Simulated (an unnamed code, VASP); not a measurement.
# PBEsol and r²SCAN for ScAsO3

The system is a crystal of composition ScAsO3. A relaxation of cell and atoms at the r²SCAN+rVV10 level (10 atoms, 6×6×6 k mesh) needed 35 s in the unnamed code, on 4 threads of an Arm Neoverse V1.

Starting cell: 10 atoms, space group I4/mcm, edges of 5.470 Å, angles of 119.3°, 119.3° and 91.1°, 11.69 Å³ per atom. Relaxation of cell and atoms, computed with the unnamed code. Settings: plane waves to 500 eV with PAW; a 6×6×6 k mesh; no spin polarisation. r²SCAN+rVV10 took 35 s on 4 threads of an Arm Neoverse V1. Result: relaxed volume 11.68 Å³/atom, no gap.

The cell is the same as at the start above. Single point with forces and stress, run with VASP 6.6.1. Settings: plane waves to 600 eV with PAW (As, O, Sc_sv); a 6×6×6 k mesh; no spin polarisation; PBEsol. Result: no gap, pressure 0.4 GPa, largest force 0.018 eV/Å.

The r²SCAN+rVV10 run was launched with `dft run input.yaml --threads 4 --pin off --max-ram 4608MiB --backend cpu --events-out ev --progress --plain --runs-dir out`.

Each time is the wall time of a single run on a host shared with other jobs, which makes it rough. The times of the unnamed code are those of a development build of December 2026. The results hold for the settings shown, and need not be converged.
